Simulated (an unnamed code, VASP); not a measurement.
# CdPbS3: results and run times by method

The system is a crystal of composition CdPbS3. A relaxation of cell and atoms at the r²SCAN+rVV10 level (10 atoms, 6×6×6 k mesh) needed 2.0 min in the unnamed code, on 4 threads of an Arm Neoverse V1.

Starting cell: 10 atoms, space group I4/mcm, edges of 7.250 Å, angles of 123.4°, 123.4° and 84.2°, 25.42 Å³ per atom. Relaxation of cell and atoms, computed with the unnamed code. Settings: plane waves to 500 eV with PAW; a 6×6×6 k mesh; no spin polarisation. r²SCAN+rVV10 took 2.0 min on 4 threads of an Arm Neoverse V1. Result: relaxed volume 25.67 Å³/atom, no gap.

The cell is the same as at the start above. Single point with forces, stress and fields on a grid, computed with VASP 6.6.1. Settings: plane waves to 500 eV with PAW (Cd, Pb_d, S); a 4×4×4 k mesh; no spin polarisation; PBEsol. Result: no gap, pressure 0.0 GPa, largest force 0.079 eV/Å.

The r²SCAN+rVV10 run was launched with `dft run input.yaml --threads 4 --pin off --max-ram 4608MiB --backend cpu --events-out ev --progress --plain --runs-dir out`.

Each time is the wall time of a single run on a shared host, where other jobs can slow it. The times of the unnamed code are those of a development build of December 2026. Results belong to these settings; their convergence is not shown here.
